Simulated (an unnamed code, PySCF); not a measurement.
# Timings for C6H5I: CCSD(T) and more

C6H5I (SMILES Ic1ccccc1) has 12 atoms, and is taken here as neutral and with spin multiplicity 1. A run at the CCSD(T)/def2-TZVPP level (306 basis functions) needed 16 s in the unnamed code, on one NVIDIA H100 GPU and 2 threads of an AMD EPYC 7R13 (Zen 3).

Neighbour distances: C–I 2.09 Å, C–C 1.39 Å, C–H 1.08 Å. Single points, run with the unnamed code. Settings: core potential.

| Method | Basis | Energy (hartree) | Correlation energy (hartree) | HOMO–LUMO gap (eV) | Dipole (D) | Wall time | Hardware | Notes |
| --- | --- | --- | --- | --- | --- | --- | --- | --- |
| BLYP-D4 | def2-TZVPP (306 functions) | −529.31283 | – | 4.16 | – | 14 s | 1 × NVIDIA H100 + 2 threads, AMD EPYC 7R13 (Zen 3) |  |
| revPBE-D4 | def2-TZVPP (306 functions) | −529.45684 | – | 4.26 | – | 18 s | 1 × NVIDIA H100 + 2 threads, AMD EPYC 7R13 (Zen 3) |  |
| B97M-V | def2-TZVPP (306 functions) | −529.43862 | – | 4.70 | – | 14 s | 1 × NVIDIA H100 + 2 threads, AMD EPYC 7R13 (Zen 3) |  |
| r²SCAN | def2-TZVP (266 functions) | −529.41481 | – | – | 1.72 | 56 s | 2 threads, AMD EPYC 7R13 (Zen 3) | also forces |
| CAM-B3LYP-D4 | def2-TZVPP (306 functions) | −529.31693 | – | 8.40 | – | 6.5 s | 1 × NVIDIA H100 + 2 threads, AMD EPYC 7R13 (Zen 3) |  |
| HSE06-D4 | def2-TZVPP (306 functions) | −529.16602 | – | 5.39 | – | 9.5 s | 1 × NVIDIA H100 + 2 threads, AMD EPYC 7R13 (Zen 3) |  |
| PBE0-D4 | def2-TZVPP (306 functions) | −529.18146 | – | 6.15 | – | 12 s | 1 × NVIDIA H100 + 2 threads, AMD EPYC 7R13 (Zen 3) |  |
| B2PLYP | def2-TZVPP (306 functions) | −529.06500 | – | – | – | 12 s | 1 × NVIDIA H100 + 2 threads, AMD EPYC 7R13 (Zen 3) | 10 frozen orbitals |
| MP2 | def2-QZVPP (574 functions) | −528.54185 | −1.67297 | – | – | 14 s | 1 × NVIDIA H100 + 2 threads, AMD EPYC 7R13 (Zen 3) | 10 frozen orbitals |
| RPA@PBE | def2-TZVPP (306 functions) | −528.89818 | −2.10076 | – | – | 11 s | 1 × NVIDIA H100 + 2 threads, AMD EPYC 7R13 (Zen 3) | 10 frozen orbitals |
| CCSD(T) | def2-TZVPP (306 functions) | −528.35125 | −1.49306 | – | – | 16 s | 1 × NVIDIA H100 + 2 threads, AMD EPYC 7R13 (Zen 3) | 10 frozen orbitals |

No ratio to BLYP-D4/def2-TZVPP is drawn for the higher levels, because of different hardware or settings or a GPU on a shared host. A busy host probably lengthened several of these runs.

The geometry is the same as above. Single points, computed with PySCF 2.14.0. Settings: def2-SVP (135 functions); core potential. Each run used 1 thread of an Intel Xeon at 2.7 GHz.

| Method | Energy (hartree) | HOMO–LUMO gap (eV) | Dipole (D) |
| --- | --- | --- | --- |
| PBE | −528.86178 | 4.30 | 1.43 |
| r²SCAN | −529.15140 | 4.72 | 1.57 |
| B3LYP | −529.27016 | 5.80 | 1.47 |

The CCSD(T)/def2-TZVPP run was launched with `dft run in.yaml --threads 2 --pin off --events-out ev --progress --plain --max-ram 32768MiB --backend cuda --devices 0, --max-vram 18GiB`.

Each time is the wall time of a single run on a shared host, where other jobs can slow it. Other jobs may have used the GPU too. The times of the unnamed code are those of a development build of December 2026. Unless noted, its times include a search for a lower state from other starts. Results belong to these settings; their convergence is not shown here.
